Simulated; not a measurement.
# How long does r²SCAN take for GaGe2H3?

GaGe2H3 has 6 atoms, and is taken here as neutral and with spin multiplicity 3, which need not be its ground state. A run at the r²SCAN-D4/def2-SVP level (111 basis functions) took 4.5 s, on 2 threads of an Arm Neoverse V2.

Neighbour distances: Ge–Ge 2.37 Å, Ga–Ge 2.73 Å, Ge–H 1.60 to 1.61 Å. No bond of normal length joins GaGe2H2 and H, which come within 1.91 Å. Single points, run with an electronic-structure code. Settings: unrestricted. Hardware for each run: 2 threads of an Arm Neoverse V2.
- r²SCAN-D4 (def2-SVP, 111 functions; no search from other starts): 4.5 s; energy −6079.77888 hartree
- HF (STO-3G, 57 functions): 28 s; energy −6006.10916 hartree

No cost ratio is given, since the runs differ in settings. ⟨S²⟩ of the unrestricted determinant reaches 3.01, against 2.00 for a pure spin state.

The r²SCAN-D4/def2-SVP run was launched with `dft run input.yaml --threads 2 --pin off --max-ram 4350MiB --events-out events.jsonl --progress --plain --runs-dir runs`.

Times are wall-clock times, each measured once on a host shared with other jobs, which makes it rough. The times of the program are those of a development build of December 2026. Unless noted, its times include a search for a lower state from other starts. Results belong to these settings; their convergence is not shown here.
